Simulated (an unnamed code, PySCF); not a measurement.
GeH4OF2: PBE and ωB97X

GeH4OF2 (SMILES O.[F][GeH2][F]) has 8 atoms, and is taken here as neutral and with spin multiplicity 1. A run at the ωB97X-D3(BJ)/ma-def2-TZVP level (181 basis functions) took 17 s in PySCF, on 1 thread of an AMD EPYC.

Neighbour distances: Ge–F 1.75 to 1.76 Å, Ge–H 1.53 to 1.54 Å, O–H 0.97 Å. No bond of normal length joins GeH2F2 and H2O, which come within 2.02 Å. Single point, computed with PySCF 2.14.0 (with in-house routines). Settings: ma-def2-TZVP (181 functions); density fitting. ωB97X-D3(BJ) took 17 s on 1 thread of an AMD EPYC. Result: energy −2354.50647 hartree, HOMO–LUMO gap 13.34 eV, dipole 3.17 D.

Neighbour distances at the start: Ge–F 1.75 to 1.76 Å, Ge–H 1.54 to 1.55 Å, O–H 0.98 to 0.99 Å. No bond of normal length joins GeH2F2 and H2O, which come within 1.87 Å. Geometry optimisation, run with the unnamed code. Settings: def2-SVP (94 functions), PBE. Result: energy −2353.31448 hartree, dipole 3.20 D.

Each time is the wall time of a single run on a shared host, where other jobs can slow it. The unnamed code was a development build of December 2026. The results hold for the settings shown, and need not be converged.
